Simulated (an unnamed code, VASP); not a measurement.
# What PBE and r²SCAN cost for BaCd15Se16

The system is a supercell of composition BaCd15Se16. A run at the r²SCAN level (32 atoms, 3×3×2 k mesh) finished in 3.4 min in VASP, on one NVIDIA H100 GPU and 4 MPI ranks on an AMD EPYC 7R13 (Zen 3).

Cell: 32 atoms, edges of 8.600, 8.600 and 14.040 Å, angles of 90°, 90° and 120°, 28.10 Å³ per atom. Single point with forces, stress and field gradients, run with VASP 6.6.1. Settings: plane waves to 440 eV with PAW (Ba_sv, Cd, Se); a 3×3×2 k mesh; no spin polarisation. r²SCAN took 3.4 min on one NVIDIA H100 GPU and 4 MPI ranks on an AMD EPYC 7R13 (Zen 3). Result: gap 1.21 eV, pressure 2.9 GPa, largest force 0.163 eV/Å.

The time of r²SCAN includes a first step with PBE, which took 92 s.

Starting cell: 32 atoms, edges of 8.600, 8.600 and 14.040 Å, angles of 90°, 90° and 120°, 28.10 Å³ per atom. Its atoms' positions may differ from those above. Relaxation of the atoms, computed with the unnamed code. Further output: populations and field gradients. Settings: plane waves to 420 eV with PAW; a 3×3×2 k mesh; no spin polarisation; PBE. Result: gap 0.74 eV.

Each step of the r²SCAN run was launched with `mpirun -np 4 vasp_std > vasp.out`.

Each time is the wall time of a single run on a host shared with other jobs, which makes it rough. Other jobs may have used the GPU too. The unnamed code was a development build of December 2026. Gaps lie between the cell's highest filled and lowest empty level on the k mesh. The results hold for the settings shown, and need not be converged.
